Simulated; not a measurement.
Ba4LaTiNb3O15: results and run times by method

The system is a periodic cell of composition Ba4LaTiNb3O15. A run at the r²SCAN level (24 atoms, 5×5×2 k mesh) took 84 s, on 1 thread of an Intel Xeon 6975P-C (Granite Rapids).

Cell: 24 atoms, space group P3m1, edges of 5.816, 5.816 and 11.694 Å, angles of 90°, 90° and 120°, 14.27 Å³ per atom. Single points with forces, stress, populations and field gradients, computed with an electronic-structure code. Settings: a 5×5×2 k mesh; no spin polarisation. Hardware for each run: 1 thread of an Intel Xeon 6975P-C (Granite Rapids).

Method  Basis        Gap (eV)  Pressure (GPa)  Largest force (eV/Å)  Wall time  Notes
PBE     PAW, 420 eV  2.67      −3.3            0.543                 41 s
r²SCAN  PAW, 500 eV  3.05      −6.4            0.838                 84 s       also fields on a grid

No ratio is drawn from the two times, since the runs differ in settings. The forces show that the atoms are well away from equilibrium.

The r²SCAN run was launched with:
    dft run input.yaml --threads 1 --pin off --max-ram 2560MiB --backend cpu --events-out ev --progress --plain --runs-dir out

Each time is the wall time of a single run on a host shared with other jobs, which makes it rough. The times of the program are those of a development build of December 2026. Gaps are read on the k mesh, which can miss the band edges. The results hold for the settings shown, and need not be converged.
